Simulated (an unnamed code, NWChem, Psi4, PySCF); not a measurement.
# The cost of calculations on C2H4BrCl

C2H4BrCl (SMILES CC(Cl)Br) has 8 atoms, and is taken here as neutral and with spin multiplicity 1. A run at the CCSD(T)/cc-pVDZ level (93 basis functions) took 35 s in the unnamed code, on 1 thread of an Arm Neoverse V1.

Neighbour distances: C–Br 1.95 Å, C–Cl 1.77 Å, C–C 1.50 Å, C–H 1.09 Å. Single points, computed with the unnamed code. Settings: cc-pVDZ (93 functions). Each run used 1 thread of an Arm Neoverse V1.

| Method | Energy (hartree) | Correlation energy (hartree) | HOMO–LUMO gap (eV) | Wall time | Notes |
| --- | --- | --- | --- | --- | --- |
| PBE | −3112.26879 | – | 5.32 | 9.0 s |  |
| revPBE | −3112.62496 | – | 5.36 | 9.0 s |  |
| r²SCAN | −3112.86217 | – | 5.84 | 18 s |  |
| HF | −3109.95520 | – | 14.67 | 4.8 s |  |
| B3LYP | −3112.99602 | – | 7.15 | 12 s |  |
| HSE06 | −3112.40432 | – | 6.90 | 13 s |  |
| ωB97M-V | −3112.74235 | – | 12.10 | 89 s |  |
| PBE-QIDH | −3111.91578 | – | – | 16 s | 16 frozen orbitals |
| MP2 | −3110.51010 | −0.55490 | – | 5.7 s | 16 frozen orbitals |
| RPA@PBE | −3110.81560 | −0.89196 | – | 15 s | 16 frozen orbitals |
| CCSD(T) | −3110.56906 | −0.61386 | – | 35 s | 16 frozen orbitals |

With matching settings and hardware, ωB97M-V took about 9.9 times as long as revPBE, PBE-QIDH about 1.7 times and RPA@PBE about 1.7 times. No ratio to revPBE is drawn for MP2 or CCSD(T), because of different settings or possibly different loads on the hosts. MP2 gives 90 % of the correlation energy of CCSD(T).

The geometry is the same as above. Single points, computed with Psi4 1.11. Settings: cc-pVDZ (93 functions).

| Method | Energy (hartree) | Correlation energy (hartree) | HOMO–LUMO gap (eV) | Dipole (D) | Hardware | Notes |
| --- | --- | --- | --- | --- | --- | --- |
| PBE | −3112.26879 | – | 5.32 | 1.92 | 1 thread, Intel Xeon Platinum 8488C (Sapphire Rapids) |  |
| TPSS | −3112.90055 | – | 5.57 | 2.00 | 1 thread, AMD EPYC 9R45 (Zen 5) | also forces |
| PBE0 | −3112.41217 | – | 7.69 | 2.03 | 1 thread, AMD EPYC 9R45 (Zen 5) | also forces |
| DSD-PBEP86 | −3111.51710 | – | – | – | 1 thread, Intel Xeon Platinum 8375C (Ice Lake) | 16 frozen orbitals; density fitting for correlation |
| MP2 | −3110.51010 | −0.55490 | – | – | 1 thread, Intel Xeon Platinum 8259CL (Cascade Lake) | 16 frozen orbitals |
| MP3 | −3110.54711 | −0.59192 | – | – | 1 thread, Intel Xeon Platinum 8375C (Ice Lake) | 16 frozen orbitals |
| CCSD(T) | −3110.56906 | −0.61386 | – | – | 1 thread, Intel Xeon Platinum 8488C (Sapphire Rapids) | 16 frozen orbitals |

MP2 gives 90 % of the correlation energy of CCSD(T).

The geometry is the same as above. Single points, computed with NWChem 7.3.0. Settings: cc-pVDZ (93 functions).

| Method | Energy (hartree) | Correlation energy (hartree) | HOMO–LUMO gap (eV) | Dipole (D) | Hardware | Notes |
| --- | --- | --- | --- | --- | --- | --- |
| revPBE | −3112.62496 | – | 5.36 | 1.92 | 1 thread, Intel Xeon Platinum 8375C (Ice Lake) | also forces |
| r²SCAN | −3112.86218 | – | 5.83 | 2.09 | 1 thread, Intel Xeon Platinum 8375C (Ice Lake) | also forces |
| HF | −3109.95520 | – | 14.67 | 2.25 | 1 thread, Intel Xeon Platinum 8375C (Ice Lake) | also forces |
| PBE0 | −3112.41217 | – | – | 2.03 | 1 thread, Intel Xeon Platinum 8375C (Ice Lake) | also forces |
| B2PLYP | −3112.28456 | – | – | – | 1 thread, Intel Xeon Platinum 8488C (Sapphire Rapids) | 16 frozen orbitals |
| MP2 | −3110.51010 | −0.55490 | – | – | 1 thread, Intel Xeon Platinum 8175M (Skylake) | 16 frozen orbitals; also forces |
| CCSD(T) | −3110.56906 | −0.61386 | – | – | 1 thread, Intel Xeon Platinum 8488C (Sapphire Rapids) | 16 frozen orbitals |

On like hardware and at like settings, r²SCAN took about as long as revPBE, and PBE0 about as long. No ratio to revPBE is drawn for B2PLYP, MP2 or CCSD(T), since the runs differ in hardware and settings. MP2 gives 90 % of the correlation energy of CCSD(T).

The geometry is the same as above. Single points with forces, computed with PySCF 2.14.0. Each run used 1 thread of an Intel Xeon at 2.5 GHz (Skylake/Cascade Lake).

| Method | Basis | Energy (hartree) | Correlation energy (hartree) | HOMO–LUMO gap (eV) | Dipole (D) | Notes |
| --- | --- | --- | --- | --- | --- | --- |
| SVWN5 | 3-21G (61 functions) | −3092.17773 | – | 5.26 | 2.21 |  |
| HF | aug-cc-pVDZ (145 functions) | −3109.96548 | – | 12.14 | 2.26 |  |
| B3LYP | aug-cc-pVDZ (145 functions) | −3113.00904 | – | 6.93 | 2.06 |  |
| MP2 | aug-cc-pVDZ (145 functions) | −3110.55700 | −0.59152 | – | – | 16 frozen orbitals |

The CCSD(T)/cc-pVDZ (unnamed code) run was launched with `dft run job.yaml --threads 1 --pin off --max-ram 3480MiB --events-out events.jsonl --progress --plain --runs-dir runs`.

Times are wall-clock times, each measured once on a host shared with other jobs, which makes it rough. The times of the unnamed code are those of a development build of December 2026. Unless noted, its times include a search for a lower state from other starts. The results hold for the settings shown, and need not be converged.
